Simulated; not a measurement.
# The cost of calculations on CH4BeGe

CH4BeGe (SMILES [BeH][Ge][CH3]) has 7 atoms, and is taken here as neutral and with spin multiplicity 1. A run at the CCSD(T)/def2-TZVPP level (154 basis functions) took 30 s, on 2 threads of an Arm Neoverse V1. Every run below took under a minute.

Neighbour distances: Ge–C 2.01 Å, Be–Ge 2.31 Å, C–H 1.09 to 1.10 Å, Be–H 1.35 Å. Single points, run with an electronic-structure code. Hardware for each run: 2 threads of an Arm Neoverse V1.
- PBE0 (def2-TZVPD, 149 functions; also forces): 3.0 s; energy −2131.86336 hartree, HOMO–LUMO gap 2.58 eV, dipole 0.87 D
- CCSD(T) (def2-TZVPP, 154 functions; 10 frozen orbitals): 30 s; energy −2130.68709 hartree, correlation energy −0.53153 hartree

No cost ratio is given, since the runs differ in settings.

Another geometry was used too. Neighbour distances: Ge–C 2.02 Å, Be–Ge 2.28 Å, C–H 1.09 Å, Be–H 1.30 Å. Single point, computed with an electronic-structure code. Settings: def2-SVP (75 functions); no search from other starts. r²SCAN-D4 took 1.3 s on 2 threads of an Arm Neoverse V1. Result: energy −2131.82550 hartree.

The CCSD(T)/def2-TZVPP run was launched with `dft run input.yaml --threads 2 --pin off --max-ram 4350MiB --events-out events.jsonl --progress --plain --runs-dir runs`.

Times are wall-clock times, each measured once on a host shared with other jobs, which makes it rough. The program was a development build of December 2026, and later builds may differ in speed. Unless noted, its times include a search for a lower state from other starts. Results belong to these settings; their convergence is not shown here.
